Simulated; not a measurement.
How long does CCSD(T) take for C2NSe?

C2NSe (SMILES N#C[C]=[Se]) has 4 atoms, and is taken here as neutral and with spin multiplicity 2. A run at the CCSD(T)/def2-SVP level (74 basis functions) finished in 34 s, on 1 thread of an Intel Xeon Platinum 8259CL (Cascade Lake). Every run below took under five minutes.

Neighbour distances: C–Se 1.69 Å, C–N 1.19 Å, C–C 1.33 Å. Single points, computed with an electronic-structure code. Settings: unrestricted. Hardware for each run: 1 thread of an Intel Xeon Platinum 8259CL (Cascade Lake).

Method   Basis                       Energy (hartree)  Correlation energy (hartree)  Dipole (D)  Wall time  Notes
PBE0     def2-TZVPD (168 functions)  −2532.01901       –                             3.26        2.1 min    also forces
MP2      def2-TZVPP (141 functions)  −2530.65264       −0.65550                      –           2.0 min    12 frozen orbitals
CCSD(T)  def2-SVP (74 functions)     −2530.17859       −0.63084                      –           34 s       12 frozen orbitals

No ratio to PBE0/def2-TZVPD is drawn for MP2/def2-TZVPP or CCSD(T)/def2-SVP, since the runs differ in settings. ⟨S²⟩ of the unrestricted determinant reaches 1.67, against 0.75 for a pure spin state. The T1 diagnostic reaches 0.061, so coupled cluster is less dependable here than usual.

Another geometry was used too. Neighbour distances: C–Se 1.68 Å, C–N 1.17 Å, C–C 1.32 Å. Single point, run with an electronic-structure code. Settings: def2-SVP (74 functions); unrestricted; no search from other starts. r²SCAN-D4 took 22 s on 1 thread of an Intel Xeon Platinum 8259CL (Cascade Lake). Result: energy −2531.94246 hartree.

The CCSD(T)/def2-SVP run was launched with:
    dft run input.yaml --threads 1 --pin off --max-ram 2610MiB --events-out events.jsonl --progress --plain --runs-dir runs

Each time is the wall time of a single run on a host shared with other jobs, which makes it rough. The times of the program are those of a development build of December 2026. Unless noted, its times include a search for a lower state from other starts. Results belong to these settings; their convergence is not shown here.
